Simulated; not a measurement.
# How long does PBE0 take for AlB9?

AlB9 has 10 atoms, and is taken here with a charge of −1 and with spin multiplicity 2. A run at the PBE0-D4/def2-TZVPD level (376 basis functions) finished in 1.8 min, on 4 threads of an Arm Neoverse V2. Every run below took under five minutes.

Neighbour distances: Al–B 2.43 Å, B–B 1.52 to 2.01 Å. Single points, computed with an electronic-structure code. Settings: def2-TZVPD (376 functions); unrestricted; no search from other starts. Each one ran with 4 threads of an Arm Neoverse V2.
- PBE-D4 (started from an earlier run): 35 s; energy −465.50058 hartree
- LC-ωPBE (started from an earlier run): 50 s; energy −465.57627 hartree
- PBE0-D4: 1.8 min; energy −465.54324 hartree

No ratio to PBE-D4 is drawn for LC-ωPBE or PBE0-D4, because of different settings or a start from an earlier run. The highest filled level lies above zero in at least one run, where the extra charge is then held only by the finite basis.

The PBE0-D4 run was launched with `dft run in.yaml --threads 4 --pin off --events-out ev --progress --plain --max-ram 4787MiB`.

Times are wall-clock times, each measured once on a host shared with other jobs, which makes it rough. The times of the program are those of a development build of December 2026. The results hold for the settings shown, and need not be converged.
